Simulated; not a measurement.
# What PBE and HSE06 cost for CsSb

The system is a crystal of composition CsSb. A run at the HSE06 level (16 atoms, 2×2×2 k mesh) took 3.7 min, on one NVIDIA H100 GPU and 2 threads of an AMD EPYC 7R13 (Zen 3). Every run below took under five minutes.

Cell: 16 atoms, space group P2_12_12_1, edges of 7.450, 7.723 and 13.441 Å, angles of 90°, 48.33 Å³ per atom. Single points with forces, stress and bands on a path, run with an electronic-structure code. Settings: no spin polarisation. Each one ran with one NVIDIA H100 GPU and 2 threads of an AMD EPYC 7R13 (Zen 3).

| Method | Basis | k mesh | Gap (eV) | Pressure (GPa) | Largest force (eV/Å) | Wall time | Notes |
| --- | --- | --- | --- | --- | --- | --- | --- |
| PBE | PAW, 420 eV | 4×4×2 | 0.58 | 0.4 | 0.126 | 37 s | also fields on a grid |
| r²SCAN | PAW, 500 eV | 4×4×2 | 0.81 | 0.0 | 0.002 | 25 s |  |
| HSE06 | PAW, 420 eV | 2×2×2 | 1.11 | −0.1 | 0.118 | 3.7 min |  |
| PBE0 | PAW, 420 eV | 2×2×2 | 1.77 | −0.2 | 0.122 | 3.5 min |  |

No ratio to PBE is drawn for r²SCAN, HSE06 or PBE0, since the runs differ in settings.

Starting cell: 16 atoms, space group P2_12_12_1, edges of 7.548, 7.821 and 13.530 Å, angles of 90°, 49.92 Å³ per atom. Relaxation of cell and atoms, run with an electronic-structure code. Settings: plane waves to 500 eV with PAW; a 4×4×2 k mesh; no spin polarisation. r²SCAN took 1.9 min on one NVIDIA H100 GPU and 2 threads of an AMD EPYC 7R13 (Zen 3). Result: relaxed volume 48.33 Å³/atom, gap 0.81 eV.

Each time is the wall time of a single run on a shared host, where other jobs can slow it. Other jobs may have used the GPU too. The times of the program are those of a development build of December 2026. Gaps are read on the k mesh, which can miss the band edges. The results hold for the settings shown, and need not be converged.
